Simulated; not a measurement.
# The cost of calculations on C2H7OSb

C2H7OSb has 11 atoms, and is taken here as neutral and with spin multiplicity 3, which need not be its ground state. A run at the PBE0-D4/def2-TZVP level (185 basis functions) took 4.0 s, on 4 threads of an AMD EPYC 7R43 (Zen 3). Every run below took under ten seconds.

Neighbour distances include: Sb–O 2.03 Å, C–O 1.42 Å, C–C 1.52 Å, Sb–H 1.74 to 1.75 Å. Single points, computed with an electronic-structure code. Settings: def2-TZVP (185 functions); unrestricted; no search from other starts; core potential. Each one ran with 4 threads of an AMD EPYC 7R43 (Zen 3).

| Method | Energy (hartree) | Wall time | Notes |
| --- | --- | --- | --- |
| PBE-D4 | −395.62194 | 2.4 s | started from an earlier run |
| r²SCAN-D4 | −395.81732 | 4.8 s | started from an earlier run |
| PBE0-D4 | −395.63644 | 4.0 s |  |

No ratio to PBE-D4 is drawn for r²SCAN-D4 or PBE0-D4, because of different settings or a start from an earlier run.

The PBE0-D4 run was launched with `dft run in.yaml --threads 4 --pin off --events-out ev --progress --plain --max-ram 3916MiB`.

Times are wall-clock times, each measured once on a host shared with other jobs, which makes it rough. The program was a development build of December 2026, and later builds may differ in speed. Results belong to these settings; their convergence is not shown here.
